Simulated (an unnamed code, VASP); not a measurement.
# Timings for Hf4: PBE and r²SCAN

The system is a supercell of composition Hf4. A run at the r²SCAN level (4 atoms, 18×18×8 k mesh) finished in 20 min in VASP, with 1 MPI rank on an AMD EPYC (Zen 5).

Starting cell: 4 atoms, edges of 3.207, 3.207 and 10.118 Å, angles of 90°, 90° and 120°, 22.53 Å³ per atom. Relaxation of the atoms and part of the cell, computed with the unnamed code. Settings: plane waves to 600 eV with PAW (an earlier set); an 18×18×8 k mesh; no spin polarisation. PBE result: relaxed volume 22.55 Å³/atom, no gap.

Another structure of this composition: 4 atoms, edges of 3.198, 3.198 and 10.089 Å, angles of 90°, 90° and 120°, 22.35 Å³ per atom. Single point with forces and stress, computed with VASP 6.6.1. Settings: plane waves to 440 eV with PAW (Hf_pv); an 18×18×8 k mesh; no spin polarisation. r²SCAN took 20 min with 1 MPI rank on an AMD EPYC (Zen 5). Result: no gap, pressure −0.6 GPa.

The time of r²SCAN includes a first step with PBE, which took 3.4 min.

Each step of the r²SCAN run was launched with `mpirun -np 1 vasp_std > vasp.out`.

Times are wall-clock times, each measured once on a shared host, where other jobs can slow it. The unnamed code was a development build of December 2026. The results hold for the settings shown, and need not be converged.
